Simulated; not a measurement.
C5H7FS: results and run times by method

C5H7FS (SMILES FC1C2CCC12S) has 14 atoms, and is taken here as neutral and with spin multiplicity 1. A run at the r²SCAN-D4/def2-SVP level (137 basis functions) needed 2.3 s, on 4 threads of an Arm Neoverse V1. Every run below took under ten seconds.

Neighbour distances include: C–S 1.79 Å, C–F 1.36 Å, C–C 1.50 to 1.55 Å, S–H 1.33 Å. Single points, run with an electronic-structure code. Hardware for each run: 4 threads of an Arm Neoverse V1.

Method     Basis                     Energy (hartree)  Wall time  Notes
r²SCAN-D4  def2-SVP (137 functions)  −692.17637        2.3 s      no search from other starts
HF         STO-3G (46 functions)     −682.25668        0.18 s

No ratio is drawn from the two times, since the runs differ in settings.

The r²SCAN-D4/def2-SVP run was launched with:
    dft run input.yaml --threads 4 --pin off --max-ram 7830MiB --events-out events.jsonl --progress --plain --runs-dir runs

Each time is the wall time of a single run on a shared host, where other jobs can slow it. The times of the program are those of a development build of December 2026. Unless noted, its times include a search for a lower state from other starts. The results hold for the settings shown, and need not be converged.
